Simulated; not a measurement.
# The cost of calculations on CdSi2NH7O

CdSi2NH7O has 12 atoms, and is taken here as neutral and with spin multiplicity 1. A run at the r²SCAN-D4/def2-SVP level (130 basis functions) finished in 3.6 s, on 2 threads of an Arm Neoverse V2.

Neighbour distances include: Cd–Si 3.10 Å, Cd–O 1.94 Å, Cd–N 2.06 Å, Si–N 1.72 to 1.73 Å. Single points, computed with an electronic-structure code. Each one ran with 2 threads of an Arm Neoverse V2.
- r²SCAN-D4 (def2-SVP, 130 functions; no search from other starts; core potential): 3.6 s; energy −880.52713 hartree, HOMO–LUMO gap 2.14 eV
- HF (STO-3G, 62 functions): 0.62 s; energy −6114.46094 hartree

No cost ratio is given, since the runs differ in settings.

The r²SCAN-D4/def2-SVP run was launched with `dft run input.yaml --threads 2 --pin off --max-ram 6090MiB --events-out events.jsonl --progress --plain --runs-dir runs`.

Each time is the wall time of a single run on a shared host, where other jobs can slow it. The program was a development build of December 2026, and later builds may differ in speed. Unless noted, its times include a search for a lower state from other starts. Results belong to these settings; their convergence is not shown here.
